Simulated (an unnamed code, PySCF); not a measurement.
# What PBE and CCSDT(Q) cost for SiH3S

SiH3S has 5 atoms, and is taken here with a charge of +1 and with spin multiplicity 3, which need not be its ground state. A run at the CCSDT(Q)/cc-pVDZ level (51 basis functions) needed 28 s in the unnamed code, on 1 thread of an Intel Xeon Platinum 8488C (Sapphire Rapids).

Neighbour distances: Si–S 2.12 Å, Si–H 1.48 to 1.49 Å. Single points, computed with the unnamed code. Settings: cc-pVDZ (51 functions); unrestricted. Hardware for each run: 1 thread of an Intel Xeon Platinum 8488C (Sapphire Rapids).

| Method | Energy (hartree) | Correlation energy (hartree) | Wall time | Notes |
| --- | --- | --- | --- | --- |
| PBE | −688.77574 | – | 0.96 s |  |
| revPBE | −688.97511 | – | 0.93 s |  |
| r²SCAN | −689.04544 | – | 2.3 s | also forces |
| HF | −687.88233 | – | 0.42 s |  |
| B3LYP | −689.14120 | – | 1.4 s |  |
| PBE0 | −688.83712 | – | 1.6 s | also forces |
| ωB97M-V | −689.04187 | – | 6.5 s | also forces |
| B2PLYP | −688.83206 | – | 1.3 s | 10 frozen orbitals |
| RPA@PBE | −688.24194 | −0.40127 | 1.7 s | 10 frozen orbitals |
| CCSD(T) | −688.11591 | −0.23359 | 4.5 s | 10 frozen orbitals; also forces |
| CCSDT(Q) | −688.11751 | −0.23518 | 28 s | 10 frozen orbitals |

No ratio to PBE is drawn for the higher levels, because of different settings or searches for a lower state. CCSDT(Q) lies 1.60 millihartree below CCSD(T).

Another geometry was used too. Neighbour distances: Si–S 2.25 Å, Si–H 1.49 Å. Single points, run with PySCF 2.14.0 (with in-house routines). Settings: ma-def2-TZVP (100 functions); unrestricted. Each run used 1 thread of an Intel Xeon Platinum 8488C (Sapphire Rapids).

| Method | Energy (hartree) | Correlation energy (hartree) | Notes |
| --- | --- | --- | --- |
| HF | −687.92044 | – | density fitting |
| M06-2X | −689.08247 | – | density fitting |
| MP2 | −688.14312 | −0.22265 | 10 frozen orbitals |
| CCSD(T) | −688.20030 | −0.27983 | 10 frozen orbitals |

No ratio to HF is drawn for M06-2X, MP2 or CCSD(T), since the runs differ in settings. MP2 gives 80 % of the correlation energy of CCSD(T).

The CCSDT(Q)/cc-pVDZ run was launched with `dft run in.yaml --threads 1 --pin off --events-out ev --progress --plain --max-ram 2393MiB`.

Each time is the wall time of a single run on a shared host, where other jobs can slow it. The unnamed code was a development build of December 2026, and later builds may differ in speed. Unless noted, its times include a search for a lower state from other starts. The results hold for the settings shown, and need not be converged.
